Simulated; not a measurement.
# C6H17NW at 3 levels of theory: results, times and hardware

C6H17NW has 25 atoms, and is taken here with a charge of −1 and with spin multiplicity 2. A run at the PBE0-D4/def2-TZVPD level (455 basis functions) finished in 13 s, on one NVIDIA H100 GPU and 2 threads of an AMD EPYC 7R13 (Zen 3). Every run below took under a minute.

Neighbour distances include: W–N 1.73 Å, W–C 2.14 to 2.19 Å, C–N 1.42 Å, C–C 1.52 Å. Single points, run with an electronic-structure code. Settings: def2-TZVPD (455 functions); unrestricted; no search from other starts; core potential. Each run used one NVIDIA H100 GPU and 2 threads of an AMD EPYC 7R13 (Zen 3).

| Method | Energy (hartree) | Wall time | Notes |
| --- | --- | --- | --- |
| PBE-D4 | −360.50219 | 7.5 s | started from an earlier run |
| r²SCAN-D4 | −360.70979 | 8.0 s | started from an earlier run |
| PBE0-D4 | −360.48928 | 13 s |  |

No ratio to PBE-D4 is drawn for r²SCAN-D4 or PBE0-D4, because of different settings or a start from an earlier run. The highest filled level lies above zero in at least one run, where the extra charge is then held only by the finite basis.

The PBE0-D4 run was launched with `dft run in.yaml --threads 2 --pin off --events-out ev --progress --plain --max-ram 22528MiB --backend cuda --devices 0, --max-vram 18GiB`.

Times are wall-clock times, each measured once on a host shared with other jobs, which makes it rough. Other jobs may have used the GPU too. The program was a development build of December 2026, and later builds may differ in speed. The results hold for the settings shown, and need not be converged.
